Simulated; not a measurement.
# The cost of calculations on InNH2OF

InNH2OF (SMILES N[O][In+][F]) has 6 atoms, and is taken here with a charge of +1 and with spin multiplicity 1. A run at the CCSD(T)/def2-TZVP level (155 basis functions) needed 63 s, on 1 thread of an Intel Xeon Platinum 8375C (Ice Lake). Every run below took under five minutes.

Neighbour distances: In–F 1.95 Å, In–O 2.36 Å, N–O 1.25 Å, N–H 1.03 Å. Single points, computed with an electronic-structure code. Settings: core potential. Each one ran with 1 thread of an Intel Xeon Platinum 8375C (Ice Lake).
- PBE0 (def2-TZVPD, 191 functions; also forces): 9.9 s; energy −420.69311 hartree, HOMO–LUMO gap 2.90 eV
- CCSD(T) (def2-TZVP, 155 functions; 7 frozen orbitals): 63 s; energy −419.88644 hartree, correlation energy −1.01842 hartree

No cost ratio is given, since the runs differ in settings.

Another geometry was used too. Neighbour distances: In–F 2.05 Å, In–O 2.51 Å, N–O 1.24 Å, N–H 1.03 Å. Single point, computed with an electronic-structure code. Settings: def2-SVP (78 functions); no search from other starts; core potential. r²SCAN-D4 took 1.4 s on 1 thread of an Intel Xeon Platinum 8375C (Ice Lake). Result: energy −420.60373 hartree, HOMO–LUMO gap 1.36 eV.

The CCSD(T)/def2-TZVP run was launched with `dft run input.yaml --threads 1 --pin off --max-ram 2610MiB --events-out events.jsonl --progress --plain --runs-dir runs`.

Times are wall-clock times, each measured once on a shared host, where other jobs can slow it. The times of the program are those of a development build of December 2026. Unless noted, its times include a search for a lower state from other starts. The results hold for the settings shown, and need not be converged.
